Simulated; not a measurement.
# HfSn2Se6 at 3 levels of theory: results, times and hardware

The system is a crystal of composition HfSn2Se6. A run at the r²SCAN level (9 atoms, 12×12×2 k mesh) finished in 2.2 min, on 4 threads of an Arm Neoverse V2. Every run below took under ten minutes.

Cell: 9 atoms, space group P-3m1, edges of 3.838, 3.838 and 21.152 Å, angles of 90°, 90° and 120°, 29.98 Å³ per atom. Single points with forces and stress, run with an electronic-structure code. Settings: no spin polarisation.
- LDA (plane waves to 420 eV with PAW; 12×12×2 mesh; also bands on a path, DOS, Bader charges, populations and fields on a grid): 5.1 min on 1 thread of an Intel Xeon at 2.7 GHz; gap 0.29 eV, pressure −3.9 GPa, largest force 0.515 eV/Å
- PBE (plane waves to 420 eV with PAW; 6×6×1 mesh): 2.3 s on 4 threads of an Arm Neoverse V2; gap 0.47 eV, pressure 0.1 GPa, largest force 0.014 eV/Å
- r²SCAN (plane waves to 500 eV with PAW; 12×12×2 mesh; also bands on a path, DOS, Bader charges, populations and fields on a grid): 2.2 min on 4 threads of an Arm Neoverse V2; gap 0.74 eV, pressure −1.6 GPa, largest force 0.283 eV/Å

No ratio to PBE is drawn for r²SCAN, since the runs differ in settings.

The r²SCAN run was launched with `dft run input.yaml --threads 4 --pin off --max-ram 8192MiB --backend cpu --events-out ev --progress --plain --runs-dir out`.

Times are wall-clock times, each measured once on a host shared with other jobs, which makes it rough. The times of the program are those of a development build of December 2026. Gaps are read on the k mesh, which can miss the band edges. The results hold for the settings shown, and need not be converged.
